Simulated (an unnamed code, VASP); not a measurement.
# The cost of calculations on PtTlBr5

The system is a crystal of composition PtTlBr5. A relaxation of cell and atoms at the r²SCAN+rVV10 level (7 atoms, 6×6×4 k mesh) needed 1.9 h in VASP, with 1 MPI rank on an Intel Xeon.

Starting cell: 7 atoms, space group P4/mmm, edges of 5.002, 5.002 and 7.187 Å, angles of 90°, 25.69 Å³ per atom. Relaxation of cell and atoms, run with VASP 6.6.1. Settings: plane waves to 550 eV with PAW (Br, Pt, Tl_d); a 6×6×4 k mesh; no spin polarisation. r²SCAN+rVV10 took 1.9 h with 1 MPI rank on an Intel Xeon. Result: relaxed volume 26.43 Å³/atom, no gap.

The time of r²SCAN+rVV10 includes a first relaxation with PBE, which took 31 min.

Starting cell: 7 atoms, space group P1, edges of 5.031, 5.049 and 7.232 Å, angles of 90.6°, 90.1° and 89°, 26.24 Å³ per atom. Relaxation of cell and atoms, run with the unnamed code. Settings: plane waves to 420 eV with PAW; a 4×4×4 k mesh; no spin polarisation; PBEsol. Result: relaxed volume 32.59 Å³/atom, no gap.

Each step of the r²SCAN+rVV10 run was launched with `mpirun -np 1 vasp_std > vasp.out`.

Times are wall-clock times, each measured once on a shared host, where other jobs can slow it. Results belong to these settings; their convergence is not shown here.
